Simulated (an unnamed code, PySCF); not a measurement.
# C4H4F2O3: results and run times by method

C4H4F2O3 (SMILES O=C1OCC(F)C(F)O1) has 13 atoms, and is taken here as neutral and with spin multiplicity 1. A run at the CCSD(T)/def2-SVP level (146 basis functions) finished in 44 s in the unnamed code, on 4 threads of an Arm Neoverse V2.

Neighbour distances: C–F 1.37 Å, C–O 1.19 to 1.43 Å, C–C 1.52 Å, C–H 1.10 Å. Single points, run with the unnamed code. Each run used 4 threads of an Arm Neoverse V2.
- MP2 (def2-TZVPP, 335 functions; 9 frozen orbitals): 8.1 s; energy −579.32807 hartree, correlation energy −1.81662 hartree
- CCSD(T) (def2-SVP, 146 functions; 9 frozen orbitals): 44 s; energy −578.31767 hartree, correlation energy −1.50348 hartree

No cost ratio is given, since the runs differ in settings.

Another geometry was used too. Neighbour distances: C–F 1.37 to 1.38 Å, C–O 1.18 to 1.42 Å, C–C 1.52 to 1.53 Å, C–H 1.09 to 1.10 Å. TDDFT calculation with polarisability, computed with PySCF 2.14.0 (with in-house routines). Settings: def2-SVPD (227 functions); density fitting; PBE0 (6 singlets and 2 triplets). Result: lowest singlet excitation 6.88 eV, HOMO–LUMO gap 9.13 eV.

Another geometry was used too. Neighbour distances: C–F 1.36 to 1.37 Å, C–O 1.18 to 1.42 Å, C–C 1.52 to 1.53 Å, C–H 1.09 to 1.10 Å. Single point, run with the unnamed code. Settings: def2-SVP (146 functions); no search from other starts. r²SCAN-D4 took 1.7 s on 4 threads of an Arm Neoverse V2. Result: energy −579.47092 hartree.

The CCSD(T)/def2-SVP run was launched with `dft run input.yaml --threads 4 --pin off --max-ram 7830MiB --events-out events.jsonl --progress --plain --runs-dir runs`.

Each time is the wall time of a single run on a shared host, where other jobs can slow it. The unnamed code was a development build of December 2026, and later builds may differ in speed. Unless noted, its times include a search for a lower state from other starts. The results hold for the settings shown, and need not be converged.
